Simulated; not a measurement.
What LDA and B3LYP cost for C2H7BClN

C2H7BClN (SMILES CNB(C)Cl) has 12 atoms, and is taken here as neutral and with spin multiplicity 3, which need not be its ground state. A run at the B3LYP/6-31G* level (88 basis functions) needed 2.8 s, on 4 threads of an Arm Neoverse V2. Every run below took under a minute.

Neighbour distances include: B–Cl 1.79 Å, C–N 1.44 Å, B–N 1.39 Å, B–C 1.57 Å. Single point, computed with an electronic-structure code. Settings: 6-31G* (88 functions); unrestricted. B3LYP took 2.8 s on 4 threads of an Arm Neoverse V2. Result: energy −620.09841 hartree.

Another geometry was used too. Neighbour distances include: B–Cl 1.88 Å, C–N 1.52 Å, B–N 1.46 Å, B–C 1.64 Å. The geometry need not be a minimum. Single point with forces, computed with an electronic-structure code. Settings: aug-pcseg-2 (395 functions); unrestricted; scalar-relativistic. LDA took 54 s on 4 threads of an Arm Neoverse V2. Result: energy −618.53546 hartree, dipole 2.76 D.

The B3LYP/6-31G* run was launched with:
    dft run in.yaml --threads 4 --pin off --events-out ev --progress --plain --max-ram 10444MiB

Each time is the wall time of a single run on a host shared with other jobs, which makes it rough. The program was a development build of December 2026, and later builds may differ in speed. Unless noted, its times include a search for a lower state from other starts. The results hold for the settings shown, and need not be converged.
